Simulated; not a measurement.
# Timings for BeBr2: PBE, PBE0 and more

BeBr2 has 3 atoms, and is taken here as neutral and with spin multiplicity 3, which need not be its ground state. A run at the PBE0-D4/def2-TZVP level (115 basis functions) finished in 32 s, on 4 threads of an Arm Neoverse V1. Every run below took under a minute.

Neighbour distances: Be–Br 1.95 Å. Single points, computed with an electronic-structure code. Settings: def2-TZVP (115 functions); unrestricted; no search from other starts. Each one ran with 4 threads of an Arm Neoverse V1.

| Method | Energy (hartree) | Wall time | Notes |
| --- | --- | --- | --- |
| PBE-D4 | −5162.16793 | 6.0 s | started from an earlier run |
| r²SCAN-D4 | −5162.92642 | 13 s | started from an earlier run |
| PBE0-D4 | −5162.33914 | 32 s |  |

No ratio to PBE-D4 is drawn for r²SCAN-D4 or PBE0-D4, because of different settings or a start from an earlier run.

The PBE0-D4 run was launched with `dft run in.yaml --threads 4 --pin off --events-out ev --progress --plain --max-ram 3916MiB`.

Times are wall-clock times, each measured once on a host shared with other jobs, which makes it rough. The times of the program are those of a development build of December 2026. The results hold for the settings shown, and need not be converged.
